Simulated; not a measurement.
# What PBE and r²SCAN cost for Ag2HgSnTe4

The system is a crystal of composition Ag2HgSnTe4. A run at the r²SCAN level (8 atoms, 6×6×6 k mesh) needed 99 s, on 2 threads of an Arm Neoverse V2. Every run below took under five minutes.

Cell: 8 atoms, space group I-4, edges of 7.915 Å, angles of 131.5°, 131.5° and 71°, 34.02 Å³ per atom. Single points with forces, stress and bands on a path, run with an electronic-structure code. Settings: a 6×6×6 k mesh; no spin polarisation. Hardware for each run: 2 threads of an Arm Neoverse V2.

| Method | Basis | Gap (eV) | Pressure (GPa) | Largest force (eV/Å) | Wall time |
| --- | --- | --- | --- | --- | --- |
| PBE | PAW, 420 eV | 0.03 | 1.2 | 0.155 | 57 s |
| r²SCAN | PAW, 500 eV | 0.07 | 0.0 | 0.004 | 99 s |

No cost ratio is given, since the runs differ in settings.

Starting cell: 8 atoms, space group I-4, edges of 7.836 Å, angles of 131.7°, 131.7° and 70.8°, 32.88 Å³ per atom. Relaxation of cell and atoms, run with an electronic-structure code. Settings: plane waves to 500 eV with PAW; a 6×6×6 k mesh; no spin polarisation. r²SCAN+rVV10 took 3.4 min on 4 threads of an Arm Neoverse V2. Result: relaxed volume 33.33 Å³/atom, gap 0.07 eV.

The r²SCAN run was launched with `dft run input.yaml --threads 2 --pin off --max-ram 3686MiB --backend cpu --events-out ev --progress --plain --runs-dir out`.

Times are wall-clock times, each measured once on a shared host, where other jobs can slow it. The program was a development build of December 2026, and later builds may differ in speed. Gaps are read on the k mesh, which can miss the band edges. Results belong to these settings; their convergence is not shown here.
